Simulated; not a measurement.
# How long does r²SCAN take for Ni4SnSi?

The system is a crystal of composition Ni4SnSi. A relaxation of cell and atoms at the r²SCAN level (12 atoms, 10×8×6 k mesh) took 20 min, on 2 threads of a virtual AMD Turin (Zen 5).

Starting cell: 12 atoms, space group P-6m2, edges of 4.057, 5.077 and 7.027 Å, angles of 90°, 12.06 Å³ per atom. Relaxation of cell and atoms, run with an electronic-structure code. Further output: fields on a grid. Settings: plane waves to 500 eV with PAW; a 10×8×6 k mesh; no spin polarisation. r²SCAN took 20 min on 2 threads of a virtual AMD Turin (Zen 5). Result: relaxed volume 12.18 Å³/atom, no gap.

Starting cell: 12 atoms, space group P-6m2, edges of 4.050, 5.061 and 7.015 Å, angles of 90°, 11.98 Å³ per atom. Relaxation of cell and atoms, run with an electronic-structure code. Settings: plane waves to 420 eV with PAW; a 10×8×6 k mesh; no spin polarisation. PBEsol took 15 min on 2 threads of an Arm Neoverse V1. Result: relaxed volume 12.10 Å³/atom, no gap.

The r²SCAN run was launched with `dft run input.yaml --threads 2 --pin off --max-ram 5120MiB --backend cpu --events-out ev --progress --plain --runs-dir out`.

Each time is the wall time of a single run on a host shared with other jobs, which makes it rough. The program was a development build of December 2026, and later builds may differ in speed. Results belong to these settings; their convergence is not shown here.
